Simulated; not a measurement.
# The cost of calculations on C3H10AlN

C3H10AlN (SMILES CN(C)[CH2][AlH2]) has 15 atoms, and is taken here as neutral and with spin multiplicity 1. A run at the CCSD(T)/def2-TZVPP level (306 basis functions) took 6.8 min, on 4 threads of an Intel Xeon Platinum 8488C (Sapphire Rapids). Every run below took under ten minutes.

Neighbour distances: Al–C 1.97 Å, C–N 1.44 to 1.45 Å, Al–H 1.59 Å, C–H 1.09 to 1.11 Å. Single points, run with an electronic-structure code. Each run used 4 threads of an Intel Xeon Platinum 8488C (Sapphire Rapids).

| Method | Basis | Energy (hartree) | Correlation energy (hartree) | HOMO–LUMO gap (eV) | Dipole (D) | Wall time | Notes |
| --- | --- | --- | --- | --- | --- | --- | --- |
| PBE-D4 | def2-TZVPP (306 functions) | −417.17660 | – | 2.69 | 0.93 | 2.5 s | also forces |
| r²SCAN-D4 | def2-TZVPP (306 functions) | −417.41242 | – | 3.26 | 0.94 | 3.8 s | also forces |
| B3LYP-D4 | def2-TZVPP (306 functions) | −417.60066 | – | 4.37 | 0.92 | 4.6 s | also forces |
| PBE0-D4 | def2-TZVPP (306 functions) | −417.22671 | – | 4.79 | – | 2.8 s |  |
| ωB97X-V | def2-TZVPP (306 functions) | −417.45982 | – | 9.04 | – | 6.5 s |  |
| B2PLYP | def2-TZVPP (306 functions) | −417.26767 | – | – | – | 5.5 s | 9 frozen orbitals |
| MP2 | def2-QZVPP (598 functions) | −416.71833 | −0.88147 | – | – | 26 s | 9 frozen orbitals |
| CCSD(T) | def2-TZVPP (306 functions) | −416.73890 | −0.91777 | – | – | 6.8 min | 9 frozen orbitals |

On like hardware and at like settings, r²SCAN-D4/def2-TZVPP took about 1.5 times as long as PBE-D4/def2-TZVPP, and B3LYP-D4/def2-TZVPP about 1.9 times. No ratio to PBE-D4/def2-TZVPP is drawn for the other higher levels, since the runs differ in settings.

The CCSD(T)/def2-TZVPP run was launched with `dft run in.yaml --threads 4 --pin off --events-out ev --progress --plain --max-ram 10444MiB`.

Times are wall-clock times, each measured once on a host shared with other jobs, which makes it rough. The program was a development build of December 2026, and later builds may differ in speed. Unless noted, its times include a search for a lower state from other starts. The results hold for the settings shown, and need not be converged.
